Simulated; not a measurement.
# CH3ClF3MoN at 4 levels of theory: results, times and hardware

CH3ClF3MoN (SMILES C[N]=[Mo]([F])([F])([F])[Cl]) has 10 atoms, and is taken here as neutral and with spin multiplicity 3, which need not be its ground state. A run at the CCSD(T)/def2-SVP level (134 basis functions) took 8.5 min, on 2 threads of an Arm Neoverse V2.

Neighbour distances include: Mo–Cl 2.39 Å, Mo–F 1.84 to 1.87 Å, Mo–N 1.79 Å, C–N 1.40 Å. Single points, run with an electronic-structure code. Settings: unrestricted; core potential. Each run used 2 threads of an Arm Neoverse V2.

| Method | Basis | Energy (hartree) | Correlation energy (hartree) | Wall time | Notes |
| --- | --- | --- | --- | --- | --- |
| MP2 | def2-TZVPP (295 functions) | −921.50622 | −1.82656 | 2.6 min | 10 frozen orbitals |
| CCSD(T) | def2-SVP (134 functions) | −920.41265 | −1.41679 | 8.5 min | 10 frozen orbitals |

No cost ratio is given, since the runs differ in settings.

Another geometry was used too. Neighbour distances include: Mo–Cl 2.30 Å, Mo–F 1.85 to 1.86 Å, Mo–N 1.67 Å, C–N 1.41 Å. Single point, computed with an electronic-structure code. Settings: def2-SVPD (194 functions); unrestricted; core potential. PBE0 took 66 s on 2 threads of an Arm Neoverse V2. Result: energy −921.69731 hartree.

Another geometry was used too. Neighbour distances include: Mo–Cl 2.21 Å, Mo–F 1.77 to 1.94 Å, Mo–N 1.79 Å, C–N 1.37 Å. Single point, computed with an electronic-structure code. Settings: def2-SVP (134 functions); unrestricted; no search from other starts; core potential. r²SCAN-D4 took 11 s on 2 threads of an Arm Neoverse V2. Result: energy −922.06654 hartree.

The CCSD(T)/def2-SVP run was launched with `dft run input.yaml --threads 2 --pin off --max-ram 6090MiB --events-out events.jsonl --progress --plain --runs-dir runs`.

Each time is the wall time of a single run on a host shared with other jobs, which makes it rough. The times of the program are those of a development build of December 2026. Unless noted, its times include a search for a lower state from other starts. The results hold for the settings shown, and need not be converged.
